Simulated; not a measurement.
Timings for C4H5BO: r²SCAN, CCSD(T) and more

C4H5BO (SMILES BC#CCC=O) has 11 atoms, and is taken here as neutral and with spin multiplicity 1. A run at the CCSD(T)/def2-SVP level (109 basis functions) needed 11 s, on 2 threads of an Intel Xeon Platinum 8259CL (Cascade Lake). Every run below took under a minute.

Neighbour distances include: C–O 1.20 Å, C–C 1.22 to 1.52 Å, B–C 1.50 Å, C–H 1.10 to 1.12 Å. Single points, run with an electronic-structure code. Each run used 2 threads of an Intel Xeon Platinum 8259CL (Cascade Lake).

Method   Basis                       Energy (hartree)  Correlation energy (hartree)  Wall time  Notes
MP2      def2-TZVPP (256 functions)  −254.89297        −0.94207                      8.7 s      6 frozen orbitals
CCSD(T)  def2-SVP (109 functions)    −254.50450        −0.84485                      11 s       6 frozen orbitals

No ratio is drawn from the two times, since the runs differ in settings.

Another geometry was used too. Neighbour distances include: C–O 1.20 Å, C–C 1.21 to 1.51 Å, B–C 1.49 Å, C–H 1.09 to 1.11 Å. Single point, run with an electronic-structure code. Settings: def2-SVP (109 functions); no search from other starts. r²SCAN-D4 took 1.6 s on 2 threads of an Intel Xeon Platinum 8259CL (Cascade Lake). Result: energy −255.06802 hartree, HOMO–LUMO gap 3.55 eV.

The CCSD(T)/def2-SVP run was launched with:
    dft run input.yaml --threads 2 --pin off --max-ram 5220MiB --events-out events.jsonl --progress --plain --runs-dir runs

Each time is the wall time of a single run on a host shared with other jobs, which makes it rough. The times of the program are those of a development build of December 2026. Unless noted, its times include a search for a lower state from other starts. Results belong to these settings; their convergence is not shown here.
